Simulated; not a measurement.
# What r²SCAN and CCSD(T) cost for C4H6BrCl

C4H6BrCl (SMILES CC(C)=C(Cl)Br) has 12 atoms, and is taken here as neutral and with spin multiplicity 1. A run at the CCSD(T)/def2-SVP level (136 basis functions) finished in 24 s, on 4 threads of an Arm Neoverse V1. Every run below took under a minute.

Neighbour distances: C–Br 1.91 Å, C–Cl 1.74 Å, C–C 1.36 to 1.51 Å, C–H 1.10 to 1.11 Å. Single points, run with an electronic-structure code. Each one ran with 4 threads of an Arm Neoverse V1.

| Method | Basis | Energy (hartree) | Correlation energy (hartree) | Wall time | Notes |
| --- | --- | --- | --- | --- | --- |
| MP2 | def2-TZVPP (298 functions) | −3188.06239 | −1.14448 | 8.7 s | 18 frozen orbitals |
| CCSD(T) | def2-SVP (136 functions) | −3187.28086 | −1.00751 | 24 s | 18 frozen orbitals |

No ratio is drawn from the two times, since the runs differ in settings.

Another geometry was used too. Neighbour distances: C–Br 1.91 Å, C–Cl 1.73 Å, C–C 1.33 to 1.50 Å, C–H 1.08 to 1.09 Å. Single point, run with an electronic-structure code. Settings: def2-SVP (136 functions); no search from other starts. r²SCAN-D4 took 1.9 s on 4 threads of an Arm Neoverse V1. Result: energy −3189.67139 hartree.

The CCSD(T)/def2-SVP run was launched with `dft run input.yaml --threads 4 --pin off --max-ram 7830MiB --events-out events.jsonl --progress --plain --runs-dir runs`.

Times are wall-clock times, each measured once on a shared host, where other jobs can slow it. The times of the program are those of a development build of December 2026. Unless noted, its times include a search for a lower state from other starts. Results belong to these settings; their convergence is not shown here.
